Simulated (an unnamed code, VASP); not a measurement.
BeC64: results and run times by method

The system is a supercell of composition BeC64 with a charge of +2 per cell.

Cell: 65 atoms, edges of 7.108 Å, angles of 90°, 5.52 Å³ per atom. Single points with forces and populations, run with the unnamed code. Settings: no spin polarisation. Each one ran with one NVIDIA H100 GPU and 2 threads of an AMD EPYC 7R13 (Zen 3).

Method  Basis        k mesh         Gap (eV)  Largest force (eV/Å)  Wall time  Notes
PBE     PAW, 420 eV  1×1×1 shifted  5.32      0.034                 3.6 s      symmetry off; also analysis of states
PBEsol  PAW, 420 eV  3×3×3          3.77      0.187                 9.5 s
r²SCAN  PAW, 500 eV  1×1×1 shifted  5.65      0.103                 7.7 s      symmetry off; also analysis of states

No ratio to PBE is drawn for r²SCAN, since the runs differ in settings.

The cell is the same as above. Single points with forces and stress, computed with VASP 6.6.1. Settings: plane waves to 520 eV with PAW (Be, C); a 1×1×1 k mesh; no spin polarisation. Each run used 1 MPI rank on an Intel Xeon.

Method  Largest force (eV/Å)  Notes
PBEsol  0.406
HSE06   0.532                 PRECFOCK = Fast; also fields on a grid

Each step of the HSE06 run was launched with:
    mpirun -np 1 vasp_gam > vasp.out

Each time is the wall time of a single run on a host shared with other jobs, which makes it rough. Other jobs may have used the GPU too. The unnamed code was a development build of December 2026, and later builds may differ in speed. Gaps lie between the cell's highest filled and lowest empty level on the k mesh. The 1×1×1 mesh is coarse, and a denser one would cost more. The results hold for the settings shown, and need not be converged.
